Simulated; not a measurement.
# The cost of calculations on Mo31S63Br

The system is a supercell of composition Mo31S63Br with a charge of −3 per cell. A run at the HSE06 level (95 atoms, 1×1×1 shifted k mesh) needed 45 s, on one NVIDIA H100 GPU and 4 threads of an AMD EPYC 7R13 (Zen 3), building on an earlier run.

Cell: 95 atoms, edges of 12.489, 12.489 and 12.083 Å, angles of 90°, 90° and 120°, 17.18 Å³ per atom. Single points with forces, computed with an electronic-structure code. Settings: no spin polarisation. Hardware for each run: one NVIDIA H100 GPU and 4 threads of an AMD EPYC 7R13 (Zen 3).
- PBE (plane waves to 420 eV with PAW (an earlier set); 2×2×2 shifted mesh; started from an earlier run; also populations and analysis of states): 16 s; gap 0.20 eV, largest force 0.092 eV/Å
- r²SCAN (plane waves to 500 eV with PAW (an earlier set); 1×1×1 shifted mesh): 9.4 s; gap 0.25 eV, largest force 0.225 eV/Å
- HSE06 (plane waves to 420 eV with PAW (an earlier set); 1×1×1 shifted mesh; started from an earlier run; also populations and analysis of states): 45 s; gap 0.52 eV, largest force 0.586 eV/Å

No ratio to PBE is drawn for r²SCAN or HSE06, since the runs differ in settings.

Times are wall-clock times, each measured once on a shared host, where other jobs can slow it. Other jobs may have used the GPU too. The times of the program are those of a development build of December 2026. Gaps lie between the cell's highest filled and lowest empty level on the k mesh. Results belong to these settings; their convergence is not shown here.
